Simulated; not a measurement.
# The cost of calculations on CH5AlO

CH5AlO (SMILES C[OH+][AlH]) has 8 atoms, and is taken here with a charge of +1 and with spin multiplicity 2. A run at the CCSD(T)/def2-SVP level (71 basis functions) finished in 3.6 s, on 2 threads of an Arm Neoverse V2. Every run below took under ten seconds.

Neighbour distances include: Al–O 1.90 Å, C–O 1.49 Å, Al–H 1.59 Å, O–H 0.97 Å. Single points, computed with an electronic-structure code. Settings: unrestricted. Each one ran with 2 threads of an Arm Neoverse V2.

| Method | Basis | Energy (hartree) | Correlation energy (hartree) | Wall time | Notes |
| --- | --- | --- | --- | --- | --- |
| MP2 | def2-TZVPP (174 functions) | −357.83284 | −0.46431 | 3.3 s | 7 frozen orbitals |
| CCSD(T) | def2-SVP (71 functions) | −357.56089 | −0.41348 | 3.6 s | 7 frozen orbitals |

No cost ratio is given, since the runs differ in settings.

Another geometry was used too. Neighbour distances include: Al–O 1.81 Å, C–O 1.46 Å, Al–H 1.55 Å, O–H 0.97 Å. Single point, computed with an electronic-structure code. Settings: def2-SVP (71 functions); unrestricted; no search from other starts. r²SCAN-D4 took 1.9 s on 2 threads of an Arm Neoverse V2. Result: energy −358.21404 hartree.

The CCSD(T)/def2-SVP run was launched with `dft run input.yaml --threads 2 --pin off --max-ram 4350MiB --events-out events.jsonl --progress --plain --runs-dir runs`.

Each time is the wall time of a single run on a shared host, where other jobs can slow it. The times of the program are those of a development build of December 2026. Unless noted, its times include a search for a lower state from other starts. Results belong to these settings; their convergence is not shown here.
